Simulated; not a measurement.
# Timings for C3H11NOSi: PBE, CCSD(T) and more

C3H11NOSi has 17 atoms, and is taken here with a charge of +1 and with spin multiplicity 2. A run at the CCSD(T)/def2-TZVPP level (351 basis functions) took 84 s, on one NVIDIA H100 GPU and 1 thread of an AMD EPYC 7R13 (Zen 3). Every run below took under five minutes.

Neighbour distances include: Si–O 1.67 Å, Si–N 1.73 Å, C–O 1.40 Å, C–N 1.44 Å. The geometry need not be a minimum. Single points, computed with an electronic-structure code. Settings: unrestricted. Each one ran with one NVIDIA H100 GPU and 1 thread of an AMD EPYC 7R13 (Zen 3).

| Method | Basis | Energy (hartree) | Correlation energy (hartree) | Wall time | Notes |
| --- | --- | --- | --- | --- | --- |
| PBE | def2-TZVP (258 functions) | −539.78196 | – | 6.5 s |  |
| r²SCAN | def2-TZVP (258 functions) | −540.08265 | – | 6.0 s |  |
| B3LYP | def2-TZVP (258 functions) | −540.28133 | – | 6.0 s |  |
| PBE0 | def2-TZVP (258 functions) | −539.83152 | – | 6.0 s |  |
| ωB97M-V | def2-TZVP (258 functions) | −540.10021 | – | 8.0 s |  |
| B2PLYP | def2-TZVP (258 functions) | −539.90763 | – | 8.5 s | 10 frozen orbitals |
| MP2 | def2-QZVPP (685 functions) | −539.28572 | −1.12220 | 12 s | 10 frozen orbitals |
| CCSD(T) | def2-TZVPP (351 functions) | −539.30259 | −1.16076 | 84 s | 10 frozen orbitals |

No ratio to PBE/def2-TZVP is drawn for the higher levels, because of different settings or searches for a lower state.

The CCSD(T)/def2-TZVPP run was launched with `dft run in.yaml --threads 1 --pin off --events-out ev --progress --plain --max-ram 24576MiB --backend cuda --devices 0, --max-vram 18GiB`.

Each time is the wall time of a single run on a shared host, where other jobs can slow it. Other jobs may have used the GPU too. The times of the program are those of a development build of December 2026. Unless noted, its times include a search for a lower state from other starts. The results hold for the settings shown, and need not be converged.
